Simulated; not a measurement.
# Timings for SiH2Se2F2: r²SCAN and PBE0

SiH2Se2F2 (SMILES F[Si](F)([SeH])[SeH]) has 7 atoms, and is taken here as neutral and with spin multiplicity 3, which need not be its ground state. A run at the PBE0/def2-TZVPD level (255 basis functions) needed 2.7 min, on 2 threads of an Arm Neoverse V1. Every run below took under five minutes.

Neighbour distances: Si–Se 2.25 Å, Si–F 1.61 Å, Se–H 1.47 Å. Single point, computed with an electronic-structure code. Settings: def2-TZVPD (255 functions); unrestricted. PBE0 took 2.7 min on 2 threads of an Arm Neoverse V1. Result: energy −5292.72886 hartree.

Another geometry was used too. Neighbour distances: Si–Se 2.26 Å, Si–F 1.59 Å, Se–H 1.44 Å. Single point, computed with an electronic-structure code. Settings: def2-SVP (120 functions); unrestricted; no search from other starts. r²SCAN-D4 took 7.8 s on 2 threads of an Arm Neoverse V1. Result: energy −5292.53349 hartree.

The PBE0/def2-TZVPD run was launched with `dft run input.yaml --threads 2 --pin off --max-ram 5220MiB --events-out events.jsonl --progress --plain --runs-dir runs`.

Each time is the wall time of a single run on a shared host, where other jobs can slow it. The times of the program are those of a development build of December 2026. Unless noted, its times include a search for a lower state from other starts. Results belong to these settings; their convergence is not shown here.
